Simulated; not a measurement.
# LiRh2Ge: results and run times by method

The system is a crystal of composition LiRh2Ge. A relaxation of cell and atoms at the r²SCAN level (4 atoms, 14×14×14 k mesh) took 87 s, on 1 thread of an Arm Neoverse V1. Every run below took under five minutes.

Starting cell: 4 atoms, space group Fm-3m, edges of 4.181 Å, angles of 60°, 12.92 Å³ per atom. Relaxations of cell and atoms, computed with an electronic-structure code. Settings: a 14×14×14 k mesh; no spin polarisation.
- PBE (plane waves to 420 eV with PAW): 24 s on 1 thread of an Intel Xeon Platinum 8375C (Ice Lake); relaxed volume 12.91 Å³/atom, no gap
- r²SCAN (plane waves to 500 eV with PAW): 87 s on 1 thread of an Arm Neoverse V1; relaxed volume 12.58 Å³/atom, no gap

No cost ratio is given, since the runs differ in hardware and settings.

The r²SCAN run was launched with `dft run input.yaml --threads 1 --pin off --max-ram 2560MiB --backend cpu --events-out ev --progress --plain --runs-dir out`.

Times are wall-clock times, each measured once on a host shared with other jobs, which makes it rough. The times of the program are those of a development build of December 2026. The results hold for the settings shown, and need not be converged.
